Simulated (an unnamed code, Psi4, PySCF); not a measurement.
# What CCSD(T) cost for InN3H6

InN3H6 (SMILES [NH2][In]([NH2])[NH2]) has 10 atoms, and is taken here as neutral and with spin multiplicity 1. A run at the CCSD(T)/def2-TZVPP level (227 basis functions) needed 32 s in the unnamed code, on 4 threads of an Intel Xeon 6975P-C (Granite Rapids).

Neighbour distances: In–N 2.03 Å, N–H 1.01 Å. Single points, computed with the unnamed code. Settings: core potential. Each one ran with 4 threads of an Intel Xeon 6975P-C (Granite Rapids).

| Method | Basis | Energy (hartree) | Correlation energy (hartree) | HOMO–LUMO gap (eV) | Dipole (D) | Wall time | Notes |
| --- | --- | --- | --- | --- | --- | --- | --- |
| BLYP-D4 | def2-TZVPP (227 functions) | −358.01053 | – | 3.75 | – | 1.0 s |  |
| revPBE-D4 | def2-TZVPP (227 functions) | −358.11288 | – | 3.91 | – | 0.90 s |  |
| B97M-V | def2-TZVPP (227 functions) | −358.06653 | – | 4.26 | – | 2.9 s |  |
| r²SCAN-D4 | def2-TZVPP (227 functions) | −358.07733 | – | 4.48 | 0.91 | 1.8 s | also forces |
| HSE06-D4 | def2-TZVPP (227 functions) | −357.89853 | – | 5.36 | – | 1.4 s |  |
| PBE0-D4 | def2-TZVPP (227 functions) | −357.90886 | – | 6.13 | – | 1.2 s |  |
| r²SCAN0-D4 | def2-TZVPP (227 functions) | −358.01856 | – | 6.54 | – | 1.9 s |  |
| B2PLYP | def2-TZVPP (227 functions) | −357.75575 | – | – | – | 2.4 s | 7 frozen orbitals |
| MP2 | def2-QZVPP (433 functions) | −357.33715 | −1.18547 | – | – | 8.5 s | 7 frozen orbitals |
| RPA@PBE | def2-TZVPP (227 functions) | −357.53099 | −1.44461 | – | – | 4.4 s | 7 frozen orbitals |
| CCSD(T) | def2-TZVPP (227 functions) | −357.13753 | −0.99648 | – | – | 32 s | 7 frozen orbitals |

With matching settings and hardware, B2PLYP/def2-TZVPP took about 2.4 times as long as BLYP-D4/def2-TZVPP, RPA@PBE/def2-TZVPP about 4.4 times and CCSD(T)/def2-TZVPP about 32 times. No ratio to BLYP-D4/def2-TZVPP is drawn for r²SCAN-D4/def2-TZVPP or MP2/def2-QZVPP, since the runs differ in settings.

Another geometry was used too. Neighbour distances: In–N 2.02 Å, N–H 1.01 Å. Single points, computed with PySCF 2.14.0. Settings: def2-TZVPP (227 functions); density fitting; core potential. Each one ran with 4 threads of an Intel Xeon 6975P-C (Granite Rapids).

| Method | Energy (hartree) | Correlation energy (hartree) | HOMO–LUMO gap (eV) | Dipole (D) | Notes |
| --- | --- | --- | --- | --- | --- |
| PBE-D4 | −357.90374 | – | 3.80 | 2.61 |  |
| r²SCAN-D4 | −358.07752 | – | 4.37 | 2.69 |  |
| ωB97M-V | −357.97717 | – | 9.99 | 2.91 |  |
| PBE-QIDH | −357.68005 | – | – | – | 7 frozen orbitals |
| MP2 | −357.08918 | −0.94888 | – | – | 7 frozen orbitals |
| CCSD(T) | −357.13720 | −0.99690 | – | – | 7 frozen orbitals |

MP2 gives 95 % of the correlation energy of CCSD(T).

Neighbour distances: In–N 2.03 Å, N–H 1.01 Å. Single points, run with Psi4 1.11. Settings: density fitting; core potential. Hardware for each run: 2 threads of an AMD EPYC 9R45 (Zen 5).

| Method | Basis | Energy (hartree) | Correlation energy (hartree) | HOMO–LUMO gap (eV) | Dipole (D) | Notes |
| --- | --- | --- | --- | --- | --- | --- |
| PBE-D4 | def2-TZVPP (227 functions) | −357.90379 | – | 3.88 | 0.88 |  |
| r²SCAN-D4 | def2-TZVPP (227 functions) | −358.07763 | – | 4.49 | 0.91 |  |
| ωB97M-V | def2-TZVPP (227 functions) | −357.97760 | – | 10.18 | 0.99 |  |
| MP2 | def2-QZVPP (433 functions) | −357.33682 | −1.18529 | – | – | 7 frozen orbitals; density fitting for correlation |
| CCSD(T) | def2-TZVPP (227 functions) | −357.13792 | −0.99700 | – | – | 7 frozen orbitals; density fitting for correlation |

No ratio to PBE-D4/def2-TZVPP is drawn for the higher levels, since the runs differ in settings.

The CCSD(T)/def2-TZVPP (unnamed code) run was launched with `dft run in.yaml --threads 4 --pin off --events-out ev --progress --plain --max-ram 10444MiB`.

Times are wall-clock times, each measured once on a shared host, where other jobs can slow it. The unnamed code was a development build of December 2026, and later builds may differ in speed. Unless noted, its times include a search for a lower state from other starts. Results belong to these settings; their convergence is not shown here.
